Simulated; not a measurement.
What LDA and CCSD(T) cost for ZnSi2NH7

ZnSi2NH7 (SMILES [SiH3][NH][Zn][SiH3]) has 11 atoms, and is taken here as neutral and with spin multiplicity 1. A run at the CCSD(T)/def2-TZVPP level (277 basis functions) took 2.8 min, on 4 threads of an Arm Neoverse V2.

Neighbour distances include: Zn–Si 2.35 Å, Zn–N 1.83 Å, Si–N 1.71 Å, Si–H 1.49 Å. Single points, computed with an electronic-structure code. Each run used 4 threads of an Arm Neoverse V2.

Method      Basis                       Energy (hartree)  Correlation energy (hartree)  HOMO–LUMO gap (eV)  Dipole (D)  Wall time  Notes
LDA         def2-TZVPP (277 functions)  −2411.69157       –                             4.06                –           1.4 s
revPBE-D4   def2-TZVPP (277 functions)  −2417.17253       –                             4.18                –           2.1 s
B97M-V      def2-TZVPP (277 functions)  −2416.89793       –                             4.48                –           9.0 s
r²SCAN-D4   def2-TZVPP (277 functions)  −2417.31271       –                             4.62                1.40        5.0 s      also forces
HSE06-D4    def2-TZVPP (277 functions)  −2416.83474       –                             5.37                –           3.6 s
PBE0-D4     def2-TZVPP (277 functions)  −2416.85364       –                             6.14                –           3.4 s
r²SCAN0-D4  def2-TZVPP (277 functions)  −2417.25999       –                             6.45                –           5.5 s
PBE-QIDH    def2-TZVPP (277 functions)  −2416.42407       –                             –                   –           6.0 s      20 frozen orbitals
MP2         def2-QZVPP (507 functions)  −2415.38100       −1.05254                      –                   –           20 s       20 frozen orbitals
RPA@PBE     def2-TZVPP (277 functions)  −2415.68694       −1.50559                      –                   –           4.9 s      20 frozen orbitals
CCSD(T)     def2-TZVPP (277 functions)  −2415.28300       −1.01753                      –                   –           2.8 min    20 frozen orbitals

At the same numerical settings on the same kind of machine, PBE-QIDH/def2-TZVPP took about 4.5 times as long as LDA/def2-TZVPP, RPA@PBE/def2-TZVPP about 3.6 times and CCSD(T)/def2-TZVPP about 120 times. No ratio to LDA/def2-TZVPP is drawn for r²SCAN-D4/def2-TZVPP or MP2/def2-QZVPP, since the runs differ in settings.

The CCSD(T)/def2-TZVPP run was launched with:
    dft run in.yaml --threads 4 --pin off --events-out ev --progress --plain --max-ram 10444MiB

Each time is the wall time of a single run on a host shared with other jobs, which makes it rough. The times of the program are those of a development build of December 2026. Unless noted, its times include a search for a lower state from other starts. Results belong to these settings; their convergence is not shown here.
